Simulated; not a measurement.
# The cost of calculations on C3H11AlS

C3H11AlS (SMILES [CH3][Al-]([CH3])([CH3])[SH2+]) has 16 atoms, and is taken here as neutral and with spin multiplicity 3, which need not be its ground state. A run at the PBE0/def2-SVPD level (199 basis functions) needed 4.1 min, on 2 threads of an Arm Neoverse V1. Every run below took under five minutes.

Neighbour distances: Al–S 2.63 Å, Al–C 1.97 to 1.98 Å, S–H 1.35 Å, C–H 1.10 to 1.11 Å. Single point, run with an electronic-structure code. Settings: def2-SVPD (199 functions); unrestricted. PBE0 took 4.1 min on 2 threads of an Arm Neoverse V1. Result: energy −760.68540 hartree.

Another geometry was used too. Neighbour distances: Al–S 2.67 Å, Al–C 1.99 to 2.01 Å, S–H 1.33 Å, C–H 1.10 Å. Single point, computed with an electronic-structure code. Settings: def2-SVP (133 functions); unrestricted; no search from other starts. r²SCAN-D4 took 11 s on 2 threads of an Arm Neoverse V1. Result: energy −760.93890 hartree.

The PBE0/def2-SVPD run was launched with `dft run input.yaml --threads 2 --pin off --max-ram 6090MiB --events-out events.jsonl --progress --plain --runs-dir runs`.

Each time is the wall time of a single run on a shared host, where other jobs can slow it. The program was a development build of December 2026, and later builds may differ in speed. Unless noted, its times include a search for a lower state from other starts. Results belong to these settings; their convergence is not shown here.
